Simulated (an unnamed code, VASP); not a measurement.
# The cost of calculations on CdH

The system is a crystal of composition CdH. A run at the r²SCAN level (2 atoms, 12×12×12 k mesh) needed 2.7 min in VASP, with 1 MPI rank on an AMD EPYC 7R43 (Zen 3).

Starting cell: 8 atoms, space group Fm-3m, edges of 4.706 Å, angles of 90°, 13.03 Å³ per atom. Relaxation of cell and atoms, run with the unnamed code. Settings: plane waves to 420 eV with PAW; an 8×8×8 k mesh; no spin polarisation; PBEsol. Result: relaxed volume 13.08 Å³/atom, no gap.

Another cell: 2 atoms, space group Fm-3m, edges of 3.278 Å, angles of 60°, 12.45 Å³ per atom. Single point with fields on a grid, computed with VASP 6.6.1. Settings: plane waves to 550 eV with PAW (Cd, H); a 12×12×12 k mesh; no spin polarisation. r²SCAN took 2.7 min with 1 MPI rank on an AMD EPYC 7R43 (Zen 3). Result: no gap, pressure 5.9 GPa.

The time of r²SCAN includes a first step with PBE, which took 31 s. A busy host probably lengthened the run of r²SCAN.

Each step of the r²SCAN run was launched with `mpirun -np 1 vasp_std > vasp.out`.

Times are wall-clock times, each measured once on a shared host, where other jobs can slow it. The results hold for the settings shown, and need not be converged.
